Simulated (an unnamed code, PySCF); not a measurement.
# C4H9ClO: results and run times by method

C4H9ClO (SMILES COCCCCl) has 15 atoms, and is taken here as neutral and with spin multiplicity 1. A run at the CCSD(T)/def2-SVP level (133 basis functions) needed 40 s in the unnamed code, on 2 threads of an Intel Xeon at 2.7 GHz.

Neighbour distances: C–Cl 1.81 Å, C–O 1.40 to 1.41 Å, C–C 1.52 Å, C–H 1.10 to 1.11 Å. Single points, computed with the unnamed code. Each one ran with 2 threads of an Intel Xeon at 2.7 GHz.

| Method | Basis | Energy (hartree) | Correlation energy (hartree) | Wall time | Notes |
| --- | --- | --- | --- | --- | --- |
| MP2 | def2-TZVPP (323 functions) | −692.28830 | −1.12400 | 22 s | 10 frozen orbitals |
| CCSD(T) | def2-SVP (133 functions) | −691.72798 | −0.98502 | 40 s | 10 frozen orbitals |

No cost ratio is given, since the runs differ in settings.

Another geometry was used too. Neighbour distances: C–Cl 1.78 Å, C–O 1.40 to 1.41 Å, C–C 1.53 Å, C–H 1.09 to 1.10 Å. NMR calculation, run with PySCF 2.14.0 (with in-house routines). Settings: pcSseg-1 (154 functions); density fitting; PBE0. Result: mean C shielding 132.9 ppm, mean H shielding 28.55 ppm, HOMO–LUMO gap 8.29 eV.

Another geometry was used too. Neighbour distances: C–Cl 1.78 Å, C–O 1.41 Å, C–C 1.52 to 1.54 Å, C–H 1.09 to 1.10 Å. Single point, run with the unnamed code. Settings: def2-SVP (133 functions); no search from other starts. r²SCAN-D4 took 3.6 s on 2 threads of an Intel Xeon at 2.7 GHz. Result: energy −692.76454 hartree, HOMO–LUMO gap 6.75 eV.

The CCSD(T)/def2-SVP run was launched with `dft run input.yaml --threads 2 --pin off --max-ram 5220MiB --events-out events.jsonl --progress --plain --runs-dir runs`.

Times are wall-clock times, each measured once on a host shared with other jobs, which makes it rough. The times of the unnamed code are those of a development build of December 2026. Unless noted, its times include a search for a lower state from other starts. Results belong to these settings; their convergence is not shown here.
